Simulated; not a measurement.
# The cost of calculations on C7H12

C7H12 has 19 atoms, and is taken here with a charge of −1 and with spin multiplicity 2. A run at the revPBE0/x2c-TZVPPall level (385 basis functions) took 23 s, on one NVIDIA H100 GPU and 2 threads of an AMD EPYC 7R13 (Zen 3).

Neighbour distances: C–C 1.10 to 1.41 Å, C–H 0.98 to 1.01 Å. The geometry need not be a minimum. Single point with forces, computed with an electronic-structure code. Settings: x2c-TZVPPall (385 functions); unrestricted. revPBE0 took 23 s on one NVIDIA H100 GPU and 2 threads of an AMD EPYC 7R13 (Zen 3). Result: energy −273.74715 hartree.

Another geometry was used too. Neighbour distances: C–C 1.20 to 1.53 Å, C–H 1.06 to 1.10 Å. Single point with forces, computed with an electronic-structure code. Settings: cc-pVTZ (378 functions); unrestricted; no search from other starts. RPBE-D4 took 15 s on one NVIDIA H100 GPU and 2 threads of an AMD EPYC 7R13 (Zen 3). Result: energy −273.99440 hartree.

The revPBE0/x2c-TZVPPall run was launched with `dft run in.yaml --threads 2 --pin off --events-out ev --progress --plain --max-ram 32768MiB --backend cuda --devices 0, --max-vram 18GiB`.

Each time is the wall time of a single run on a shared host, where other jobs can slow it. Other jobs may have used the GPU too. The times of the program are those of a development build of December 2026. Unless noted, its times include a search for a lower state from other starts. The results hold for the settings shown, and need not be converged.
